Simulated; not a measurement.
Timings for CH6SSiSn: LDA, CCSD(T) and more

CH6SSiSn (SMILES [CH2]1S[SiH2][SnH2]1) has 10 atoms, and is taken here as neutral and with spin multiplicity 1. A run at the CCSD(T)/def2-TZVPP level (249 basis functions) finished in 1.8 min, on 4 threads of an Intel Xeon Platinum 8259CL (Cascade Lake).

Neighbour distances include: Sn–Si 2.55 Å, Sn–C 2.18 Å, Si–S 2.15 Å, C–S 1.83 Å. Single points, run with an electronic-structure code. Settings: core potential. Hardware for each run: 4 threads of an Intel Xeon Platinum 8259CL (Cascade Lake).

Method        Basis                       Energy (hartree)  Correlation energy (hartree)  HOMO–LUMO gap (eV)  Dipole (D)  Wall time  Notes
LDA           def2-TZVPP (249 functions)  −940.46609        –                             3.87                –           1.5 s
BLYP-D4       def2-TZVPP (249 functions)  −943.65913        –                             3.94                –           2.3 s
B97M-V        def2-TZVPP (249 functions)  −943.56265        –                             4.48                –           8.5 s
r²SCAN-D4     def2-TZVPP (249 functions)  −943.73598        –                             4.49                1.54        4.9 s      also forces
CAM-B3LYP-D4  def2-TZVPP (249 functions)  −943.71010        –                             8.11                –           4.4 s
HSE06-D4      def2-TZVPP (249 functions)  −943.41834        –                             5.17                –           4.1 s
PBE0-D4       def2-TZVPP (249 functions)  −943.43727        –                             5.93                –           3.6 s
PBE-QIDH      def2-TZVPP (249 functions)  −943.05567        –                             –                   –           7.0 s      15 frozen orbitals
MP2           def2-QZVPP (459 functions)  −942.27673        −1.05050                      –                   –           22 s       15 frozen orbitals
RPA@PBE       def2-TZVPP (249 functions)  −942.44673        −1.30578                      –                   –           5.5 s      15 frozen orbitals
CCSD(T)       def2-TZVPP (249 functions)  −942.07996        −0.87729                      –                   –           1.8 min    15 frozen orbitals

With matching settings and hardware, PBE-QIDH/def2-TZVPP took about 4.7 times as long as LDA/def2-TZVPP, RPA@PBE/def2-TZVPP about 3.7 times and CCSD(T)/def2-TZVPP about 73 times. No ratio to LDA/def2-TZVPP is drawn for r²SCAN-D4/def2-TZVPP or MP2/def2-QZVPP, since the runs differ in settings.

The CCSD(T)/def2-TZVPP run was launched with:
    dft run in.yaml --threads 4 --pin off --events-out ev --progress --plain --max-ram 10444MiB

Times are wall-clock times, each measured once on a host shared with other jobs, which makes it rough. The program was a development build of December 2026, and later builds may differ in speed. Unless noted, its times include a search for a lower state from other starts. The results hold for the settings shown, and need not be converged.
